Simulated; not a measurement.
# How long does r²SCAN take for C3H6BrNSi2?

C3H6BrNSi2 (SMILES N#C[SiH2]C(Br)=C[SiH3]) has 13 atoms, and is taken here as neutral and with spin multiplicity 1. A run at the r²SCAN-D4/def2-SVP level (154 basis functions) finished in 2.5 s, on 4 threads of an Arm Neoverse V2.

Neighbour distances include: C–Br 1.93 Å, Si–C 1.87 to 1.89 Å, C–N 1.15 Å, C–C 1.33 Å. Single points, computed with an electronic-structure code. Each one ran with 4 threads of an Arm Neoverse V2.
- r²SCAN-D4 (def2-SVP, 154 functions; no search from other starts): 2.5 s; energy −3324.99678 hartree
- HF (STO-3G, 62 functions): 0.32 s; energy −3285.31141 hartree

No ratio is drawn from the two times, since the runs differ in settings.

The r²SCAN-D4/def2-SVP run was launched with `dft run input.yaml --threads 4 --pin off --max-ram 7830MiB --events-out events.jsonl --progress --plain --runs-dir runs`.

Each time is the wall time of a single run on a host shared with other jobs, which makes it rough. The program was a development build of December 2026, and later builds may differ in speed. Unless noted, its times include a search for a lower state from other starts. Results belong to these settings; their convergence is not shown here.
